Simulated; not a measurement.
# The cost of calculations on Ru36C3H6O

The system is a slab of composition Ru36C3H6O. A run at the r²SCAN level (46 atoms, 4×4×1 k mesh) finished in 16 s, on one NVIDIA H100 GPU and 4 threads of an AMD EPYC 7R13 (Zen 3). Every run below took under a minute.

Cell: 46 atoms, edges of 8.100, 8.100 and 22.915 Å, angles of 90°, 90° and 60°. Single points with forces, computed with an electronic-structure code. Settings: a 4×4×1 k mesh; no spin polarisation. Each run used one NVIDIA H100 GPU and 4 threads of an AMD EPYC 7R13 (Zen 3).
- PBE (plane waves to 420 eV with PAW): 9.5 s; no gap, largest force 0.703 eV/Å
- PBEsol (plane waves to 420 eV with PAW): 11 s; no gap, largest force 0.862 eV/Å
- r²SCAN (plane waves to 500 eV with PAW): 16 s; no gap, largest force 0.747 eV/Å

No ratio to PBE is drawn for r²SCAN, since the runs differ in settings. The forces show that the atoms are well away from equilibrium.

Times are wall-clock times, each measured once on a shared host, where other jobs can slow it. Other jobs may have used the GPU too. The times of the program are those of a development build of December 2026. Results belong to these settings; their convergence is not shown here.
